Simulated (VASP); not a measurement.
# Timings for ZnAl2: LDA, r²SCAN and more

The system is a crystal of composition ZnAl2. A relaxation of cell and atoms at the r²SCAN level (3 atoms, 18×18×6 k mesh) finished in 18 min in VASP, with 1 MPI rank on an Intel Xeon.

Starting cell: 3 atoms, space group P-3m1, edges of 2.801, 2.801 and 6.822 Å, angles of 90°, 90° and 120°, 15.45 Å³ per atom. Relaxations of cell and atoms, run with VASP 6.6.1. Settings: plane waves to 600 eV with PAW (Al, Zn); no spin polarisation.
- LDA (7×7×3 mesh): 53 s with 1 MPI rank on an Intel Xeon Platinum 8488C (Sapphire Rapids); relaxed volume 15.21 Å³/atom, no gap
- PBEsol (18×18×6 mesh): 9.2 min with 1 MPI rank on an Intel Xeon; relaxed volume 15.62 Å³/atom, no gap
- r²SCAN (18×18×6 mesh): 18 min with 1 MPI rank on an Intel Xeon; relaxed volume 15.48 Å³/atom, no gap

No ratio to LDA is drawn for r²SCAN, since the runs differ in hardware and settings. The cell relaxes to 15.48 Å³ per atom with r²SCAN, against 15.62 with PBEsol. The time of r²SCAN includes a first step with PBE, which took 61 s.

Each step of the r²SCAN run was launched with `mpirun -np 1 vasp_std > vasp.out`.

Each time is the wall time of a single run on a host shared with other jobs, which makes it rough. The results hold for the settings shown, and need not be converged.
